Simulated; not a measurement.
# The cost of calculations on BSiH2OF

BSiH2OF has 6 atoms, and is taken here as neutral and with spin multiplicity 1. A run at the CCSD(T)/def2-TZVPP level (163 basis functions) took 25 s, on 2 threads of an Intel Xeon Platinum 8175M (Skylake). Every run below took under a minute.

Neighbour distances include: Si–O 1.67 Å, B–F 1.32 Å, B–O 1.36 Å, Si–H 1.54 Å. Single points, computed with an electronic-structure code. Settings: def2-TZVPP (163 functions). Each one ran with 2 threads of an Intel Xeon Platinum 8175M (Skylake).
- PBE-D4: 1.9 s; energy −490.42900 hartree
- r²SCAN-D4: 3.8 s; energy −490.66839 hartree
- B3LYP-D4: 3.0 s; energy −490.83072 hartree
- PBE0-D4: 2.6 s; energy −490.45969 hartree, HOMO–LUMO gap 4.31 eV
- ωB97M-V: 6.0 s; energy −490.72463 hartree
- CCSD(T) (8 frozen orbitals): 25 s; energy −490.00672 hartree, correlation energy −0.72335 hartree

At the same numerical settings on the same kind of machine, r²SCAN-D4 took about 2.0 times as long as PBE-D4, ωB97M-V about 3.2 times and CCSD(T) about 13 times.

The CCSD(T) run was launched with `dft run in.yaml --threads 2 --pin off --events-out ev --progress --plain --max-ram 4352MiB`.

Times are wall-clock times, each measured once on a host shared with other jobs, which makes it rough. The times of the program are those of a development build of December 2026. Unless noted, its times include a search for a lower state from other starts. The results hold for the settings shown, and need not be converged.
